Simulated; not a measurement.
# The cost of calculations on Fe2As

The system is a crystal of composition Fe2As. A run at the r²SCAN level (3 atoms, 12×12×12 k mesh) needed 2.1 min, on 1 thread of an Intel Xeon at 2.7 GHz. Every run below took under five minutes.

Starting cell: 3 atoms, space group P-3m1, edges of 3.813, 3.813 and 4.227 Å, angles of 90°, 90° and 120°, 17.74 Å³ per atom. Relaxation of cell and atoms, run with an electronic-structure code. Further output: populations. Settings: plane waves to 420 eV with PAW; a 6×6×5 k mesh; spin-polarised. PBE took 99 s on 1 thread of an Intel Xeon at 2.7 GHz. Result: relaxed volume 12.50 Å³/atom, no gap, net moment 3.42 μB.

Another cell: 3 atoms, space group P-3m1, edges of 3.944, 3.944 and 2.784 Å, angles of 90°, 90° and 120°, 12.50 Å³ per atom. Single point with forces, stress and populations, run with an electronic-structure code. Settings: plane waves to 500 eV with PAW; a 12×12×12 k mesh; spin-polarised. r²SCAN took 2.1 min on 1 thread of an Intel Xeon at 2.7 GHz. Result: no gap, pressure 5.8 GPa, largest force 0.355 eV/Å, net moment 4.70 μB.

The r²SCAN run was launched with `dft run input.yaml --threads 1 --pin off --max-ram 2560MiB --backend cpu --events-out ev --progress --plain --runs-dir out`.

Times are wall-clock times, each measured once on a shared host, where other jobs can slow it. The times of the program are those of a development build of December 2026. With spin, its times can include a search for a lower state. Some runs may not have reached the lowest state. The results hold for the settings shown, and need not be converged.
